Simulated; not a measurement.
# Timings for C4H4BrFO2: HF and r²SCAN

C4H4BrFO2 (SMILES O=CCOC(F)=CBr) has 12 atoms, and is taken here as neutral and with spin multiplicity 1. A run at the r²SCAN-D4/def2-SVP level (150 basis functions) took 6.6 s, on 2 threads of an Arm Neoverse N1. Every run below took under ten seconds.

Neighbour distances include: C–Br 1.88 Å, C–F 1.35 Å, C–O 1.19 to 1.42 Å, C–C 1.33 to 1.51 Å. Single points, run with an electronic-structure code. Each one ran with 2 threads of an Arm Neoverse N1.

| Method | Basis | Energy (hartree) | Wall time | Notes |
| --- | --- | --- | --- | --- |
| r²SCAN-D4 | def2-SVP (150 functions) | −2978.38638 | 6.6 s | no search from other starts |
| HF | STO-3G (57 functions) | −2942.26660 | 0.76 s |  |

No ratio is drawn from the two times, since the runs differ in settings.

The r²SCAN-D4/def2-SVP run was launched with `dft run input.yaml --threads 2 --pin off --max-ram 5220MiB --events-out events.jsonl --progress --plain --runs-dir runs`.

Times are wall-clock times, each measured once on a shared host, where other jobs can slow it. The program was a development build of December 2026, and later builds may differ in speed. Unless noted, its times include a search for a lower state from other starts. The results hold for the settings shown, and need not be converged.
